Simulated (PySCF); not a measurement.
# The cost of calculations on NaH4O2

NaH4O2 has 7 atoms, and is taken here with a charge of +1 and with spin multiplicity 1. An NMR calculation at the PBE0/pcSseg-2 level (156 basis functions) finished in 5.0 s in PySCF, on 1 thread of an AMD EPYC 9R45 (Zen 5). Every run below took under ten seconds.

Neighbour distances: Na–O 2.23 Å, O–H 0.96 Å. TDDFT calculation with polarisability, computed with PySCF 2.14.0 (with in-house routines). Settings: def2-SVPD (96 functions); density fitting. CAM-B3LYP (6 singlets and 2 triplets) took 2.5 s on 1 thread of an AMD EPYC 9R45 (Zen 5). Result: lowest singlet excitation 8.24 eV, HOMO–LUMO gap 11.74 eV.

The geometry is the same as above. NMR calculation with field gradients, run with PySCF 2.14.0 (with in-house routines). Settings: pcSseg-2 (156 functions); density fitting. PBE0 took 5.0 s on 1 thread of an AMD EPYC 9R45 (Zen 5). Result: mean H shielding 29.01 ppm, HOMO–LUMO gap 9.51 eV.

Times are wall-clock times, each measured once on a host shared with other jobs, which makes it rough. The results hold for the settings shown, and need not be converged.
